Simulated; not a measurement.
# MgCu4ZnSn2S8 at 4 levels of theory: results, times and hardware

The system is a periodic cell of composition MgCu4ZnSn2S8. A run at the HSE06 level (16 atoms, 4×4×2 k mesh) took 5.7 min, on 8 threads of an AMD EPYC 7R13 (Zen 3). Every run below took under ten minutes.

Cell: 16 atoms, space group P1, edges of 5.446, 6.671 and 10.189 Å, angles of 77.4°, 74.5° and 65.9°, 20.20 Å³ per atom. Single points with forces and stress, run with an electronic-structure code. Settings: a 4×4×4 k mesh; no spin polarisation.

| Method | Basis | Gap (eV) | Pressure (GPa) | Largest force (eV/Å) | Wall time | Hardware |
| --- | --- | --- | --- | --- | --- | --- |
| PBE | PAW, 420 eV | 0.26 | 2.1 | 0.717 | 37 s | 4 threads, AMD EPYC 7R43 (Zen 3) |
| PBEsol | PAW, 420 eV | 0.20 | −1.3 | 0.864 | 2.4 min | 4 threads, Intel Xeon at 2.5 GHz (Skylake/Cascade Lake) |
| r²SCAN | PAW, 500 eV | 0.53 | 0.0 | 0.788 | 2.2 min | 4 threads, Intel Xeon at 2.5 GHz (Skylake/Cascade Lake) |

No ratio to PBE is drawn for r²SCAN, since the runs differ in hardware and settings. The forces show that the atoms are well away from equilibrium.

Another cell: 16 atoms, space group P1, edges of 5.399, 6.641 and 10.123 Å, angles of 77.1°, 74.5° and 66°, 19.80 Å³ per atom. Single point with forces, stress and bands on a path, computed with an electronic-structure code. Settings: plane waves to 420 eV with PAW; a 4×4×2 k mesh; no spin polarisation. HSE06 took 5.7 min on 8 threads of an AMD EPYC 7R13 (Zen 3). Result: gap 1.34 eV, pressure 2.1 GPa, largest force 0.680 eV/Å.

The forces show that the atoms are well away from equilibrium.

The HSE06 run was launched with `dft run input.yaml --threads 8 --pin off --max-ram 20480MiB --backend cpu --events-out ev --progress --plain --runs-dir out`.

Each time is the wall time of a single run on a host shared with other jobs, which makes it rough. The program was a development build of December 2026, and later builds may differ in speed. Gaps are read on the k mesh, which can miss the band edges. Results belong to these settings; their convergence is not shown here.
